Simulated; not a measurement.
# How long does r²SCAN take for C2H4AlF?

C2H4AlF (SMILES C[CH-][Al+][F]) has 8 atoms, and is taken here as neutral and with spin multiplicity 1. A run at the r²SCAN-D4/def2-SVP level (80 basis functions) needed 1.0 s, on 2 threads of an Intel Xeon Platinum 8259CL (Cascade Lake).

Neighbour distances: Al–F 1.66 Å, Al–C 1.91 Å, C–C 1.53 Å, C–H 1.09 to 1.11 Å. Single points, computed with an electronic-structure code. Hardware for each run: 2 threads of an Intel Xeon Platinum 8259CL (Cascade Lake).

| Method | Basis | Energy (hartree) | Wall time | Notes |
| --- | --- | --- | --- | --- |
| r²SCAN-D4 | def2-SVP (80 functions) | −420.51882 | 1.0 s | no search from other starts |
| HF | STO-3G (28 functions) | −414.07122 | 0.14 s |  |

No cost ratio is given, since the runs differ in settings.

The r²SCAN-D4/def2-SVP run was launched with `dft run input.yaml --threads 2 --pin off --max-ram 4350MiB --events-out events.jsonl --progress --plain --runs-dir runs`.

Times are wall-clock times, each measured once on a host shared with other jobs, which makes it rough. The times of the program are those of a development build of December 2026. Unless noted, its times include a search for a lower state from other starts. The results hold for the settings shown, and need not be converged.
